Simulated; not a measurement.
# What PBE and CCSD(T) cost for BNH5

BNH5 has 7 atoms, and is taken here with a charge of +1 and with spin multiplicity 1. A run at the CCSD(T)/def2-TZVPP level (132 basis functions) needed 3.7 s, on 2 threads of an Arm Neoverse V2. Every run below took under ten seconds.

Neighbour distances: B–N 1.34 Å, N–H 1.01 to 1.02 Å, B–H 1.18 Å. No bond of normal length joins BNH3, H and H, which come within 0.80 Å. Single points, computed with an electronic-structure code. Settings: def2-TZVPP (132 functions). Each run used 2 threads of an Arm Neoverse V2.
- PBE-D4: 0.75 s; energy −82.21267 hartree
- r²SCAN-D4: 1.6 s; energy −82.27701 hartree
- B3LYP-D4: 0.80 s; energy −82.34352 hartree
- PBE0-D4: 0.85 s; energy −82.22444 hartree, HOMO–LUMO gap 9.01 eV
- ωB97M-V: 2.9 s; energy −82.27813 hartree
- CCSD(T) (2 frozen orbitals): 3.7 s; energy −82.14820 hartree, correlation energy −0.36468 hartree

With matching settings and hardware, ωB97M-V took about 1.9 times as long as r²SCAN-D4, and CCSD(T) about 2.4 times. No ratio to r²SCAN-D4 is drawn for B3LYP-D4 or PBE0-D4, because of a very short run.

The CCSD(T) run was launched with `dft run in.yaml --threads 2 --pin off --events-out ev --progress --plain --max-ram 4352MiB`.

Times are wall-clock times, each measured once on a shared host, where other jobs can slow it. The program was a development build of December 2026, and later builds may differ in speed. Unless noted, its times include a search for a lower state from other starts. Results belong to these settings; their convergence is not shown here.
